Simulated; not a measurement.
# C2H8AlBrSi: results and run times by method

C2H8AlBrSi (SMILES [CH3][Al]([Br])[CH2][SiH3]) has 13 atoms, and is taken here as neutral and with spin multiplicity 1. A run at the CCSD(T)/def2-SVP level (136 basis functions) needed 60 s, on 2 threads of an AMD EPYC (Zen 3). Every run below took under five minutes.

Neighbour distances include: Al–Br 2.29 Å, Si–C 1.89 Å, Al–C 1.95 Å, Si–H 1.49 to 1.50 Å. Single points, run with an electronic-structure code. Each run used 2 threads of an AMD EPYC (Zen 3).

| Method | Basis | Energy (hartree) | Correlation energy (hartree) | Wall time | Notes |
| --- | --- | --- | --- | --- | --- |
| MP2 | def2-TZVPP (306 functions) | −3184.63815 | −0.83304 | 31 s | 21 frozen orbitals |
| CCSD(T) | def2-SVP (136 functions) | −3183.97498 | −0.75982 | 60 s | 21 frozen orbitals |

No cost ratio is given, since the runs differ in settings.

Another geometry was used too. Neighbour distances include: Al–Br 2.27 Å, Si–C 1.91 Å, Al–C 1.99 Å, Si–H 1.46 to 1.47 Å. Single point, run with an electronic-structure code. Settings: def2-SVP (136 functions); no search from other starts. r²SCAN-D4 took 6.6 s on 2 threads of an AMD EPYC (Zen 3). Result: energy −3186.53873 hartree, HOMO–LUMO gap 5.38 eV.

The CCSD(T)/def2-SVP run was launched with `dft run input.yaml --threads 2 --pin off --max-ram 5220MiB --events-out events.jsonl --progress --plain --runs-dir runs`.

Times are wall-clock times, each measured once on a host shared with other jobs, which makes it rough. The program was a development build of December 2026, and later builds may differ in speed. Unless noted, its times include a search for a lower state from other starts. The results hold for the settings shown, and need not be converged.
